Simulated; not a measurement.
# CH3B2F at 11 levels of theory: results, times and hardware

CH3B2F (SMILES FB1BC1) has 7 atoms, and is taken here as neutral and with spin multiplicity 1. A run at the CCSD(T)/def2-TZVPP level (166 basis functions) took 23 s, on 2 threads of an Arm Neoverse V1. Every run below took under a minute.

Neighbour distances include: B–F 1.30 Å, B–C 1.49 to 1.68 Å, B–B 1.51 Å, C–H 1.09 to 1.10 Å. Single points, run with an electronic-structure code. Each run used 2 threads of an Arm Neoverse V1.

| Method | Basis | Energy (hartree) | Correlation energy (hartree) | HOMO–LUMO gap (eV) | Dipole (D) | Wall time | Notes |
| --- | --- | --- | --- | --- | --- | --- | --- |
| BLYP-D4 | def2-TZVPP (166 functions) | −189.45827 | – | 5.01 | – | 1.6 s |  |
| revPBE-D4 | def2-TZVPP (166 functions) | −189.45556 | – | 5.00 | – | 1.4 s |  |
| B97M-V | def2-TZVPP (166 functions) | −189.49403 | – | 5.62 | – | 6.0 s |  |
| r²SCAN-D4 | def2-TZVPP (166 functions) | −189.40346 | – | 5.49 | 1.59 | 3.0 s | also forces |
| BHLYP-D4 | def2-TZVPP (166 functions) | −189.41532 | – | 9.31 | – | 1.9 s |  |
| HSE06-D4 | def2-TZVPP (166 functions) | −189.27694 | – | 6.46 | – | 1.9 s |  |
| PBE0-D4 | def2-TZVPP (166 functions) | −189.28718 | – | 7.25 | – | 1.8 s |  |
| PBE-QIDH | def2-TZVPP (166 functions) | −189.25360 | – | – | – | 3.0 s | 4 frozen orbitals |
| MP2 | def2-QZVPP (318 functions) | −189.12933 | −0.66320 | – | – | 10 s | 4 frozen orbitals |
| RPA@PBE | def2-TZVPP (166 functions) | −189.41105 | −0.99175 | – | – | 3.0 s | 4 frozen orbitals |
| CCSD(T) | def2-TZVPP (166 functions) | −189.12073 | −0.66324 | – | – | 23 s | 4 frozen orbitals |

With matching settings and hardware, PBE-QIDH/def2-TZVPP took about 1.9 times as long as BLYP-D4/def2-TZVPP, RPA@PBE/def2-TZVPP about 1.9 times and CCSD(T)/def2-TZVPP about 15 times. No ratio to BLYP-D4/def2-TZVPP is drawn for r²SCAN-D4/def2-TZVPP or MP2/def2-QZVPP, since the runs differ in settings.

The CCSD(T)/def2-TZVPP run was launched with `dft run in.yaml --threads 2 --pin off --events-out ev --progress --plain --max-ram 4352MiB`.

Times are wall-clock times, each measured once on a shared host, where other jobs can slow it. The times of the program are those of a development build of December 2026. Unless noted, its times include a search for a lower state from other starts. Results belong to these settings; their convergence is not shown here.
